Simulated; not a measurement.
C2H3AlCl2: results and run times by method

C2H3AlCl2 has 8 atoms, and is taken here as neutral and with spin multiplicity 1. A run at the CCSD(T)/def2-TZVPP level (230 basis functions) needed 69 s, on 4 threads of an Arm Neoverse V2.

Neighbour distances: Al–Cl 2.11 Å, C–C 1.20 Å, Al–H 1.57 Å, C–H 1.07 Å. No bond of normal length joins AlHCl2 and C2H2, which come within 2.47 Å. The geometry need not be a minimum. Single points, computed with an electronic-structure code. Each run used 4 threads of an Arm Neoverse V2.

Method     Basis                       Energy (hartree)  Correlation energy (hartree)  HOMO–LUMO gap (eV)  Wall time  Notes
BLYP-D4    def2-TZVPP (230 functions)  −1240.95450       –                             –                   1.8 s
PBE-D4     def2-TZVPP (230 functions)  −1240.35828       –                             –                   1.6 s
B97M-V     def2-TZVPP (230 functions)  −1240.68490       –                             –                   8.0 s
r²SCAN-D4  def2-TZVPP (230 functions)  −1240.84276       –                             –                   3.4 s
HF         STO-3G (40 functions)       −1224.80173       –                             –                   0.10 s
B3LYP-D4   def2-TZVPP (230 functions)  −1241.04318       –                             –                   2.3 s
PBE0-D4    def2-TZVPP (230 functions)  −1240.46352       –                             7.27                2.7 s
ωB97M-V    def2-TZVPP (230 functions)  −1240.88493       –                             –                   7.5 s
B2PLYP     def2-TZVPP (230 functions)  −1240.53273       –                             –                   4.4 s      17 frozen orbitals
MP2        def2-QZVPP (414 functions)  −1239.40954       −0.83294                      –                   13 s       17 frozen orbitals
RPA@PBE    def2-TZVPP (230 functions)  −1239.75493       −1.26844                      –                   3.7 s      17 frozen orbitals
CCSD(T)    def2-TZVPP (230 functions)  −1239.39359       −0.85298                      –                   69 s       17 frozen orbitals

With matching settings and hardware, B2PLYP/def2-TZVPP took about 2.6 times as long as PBE-D4/def2-TZVPP, RPA@PBE/def2-TZVPP about 2.2 times and CCSD(T)/def2-TZVPP about 42 times. No ratio to PBE-D4/def2-TZVPP is drawn for MP2/def2-QZVPP, since the runs differ in settings.

The CCSD(T)/def2-TZVPP run was launched with:
    dft run in.yaml --threads 4 --pin off --events-out ev --progress --plain --max-ram 9574MiB

Times are wall-clock times, each measured once on a host shared with other jobs, which makes it rough. The program was a development build of December 2026, and later builds may differ in speed. Unless noted, its times include a search for a lower state from other starts. The results hold for the settings shown, and need not be converged.
